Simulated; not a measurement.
# How long does r²SCAN take for Ba2Hg?

The system is a crystal of composition Ba2Hg. A run at the r²SCAN level (6 atoms, 6×6×4 k mesh) took 23 s, on 1 thread of an Intel Xeon Gold 6455B (Sapphire Rapids).

Starting cell: 6 atoms, space group P6_3mc, edges of 5.557, 5.557 and 7.267 Å, angles of 90°, 90° and 120°, 32.40 Å³ per atom. Relaxation of cell and atoms, computed with an electronic-structure code. Settings: plane waves to 420 eV with PAW; a 4×4×3 k mesh; no spin polarisation. PBE took 35 s on 1 thread of an Intel Xeon Gold 6455B (Sapphire Rapids). Result: relaxed volume 42.87 Å³/atom, no gap.

Another cell: 6 atoms, edges of 5.936, 5.936 and 8.263 Å, angles of 90°, 90° and 120°, 42.03 Å³ per atom. Single point with forces and stress, run with an electronic-structure code. Settings: plane waves to 500 eV with PAW; a 6×6×4 k mesh; no spin polarisation. r²SCAN took 23 s on 1 thread of an Intel Xeon Gold 6455B (Sapphire Rapids). Result: no gap, pressure −0.6 GPa.

The r²SCAN run was launched with `dft run input.yaml --threads 1 --pin off --max-ram 2560MiB --backend cpu --events-out ev --progress --plain --runs-dir out`.

Each time is the wall time of a single run on a host shared with other jobs, which makes it rough. The program was a development build of December 2026, and later builds may differ in speed. The results hold for the settings shown, and need not be converged.
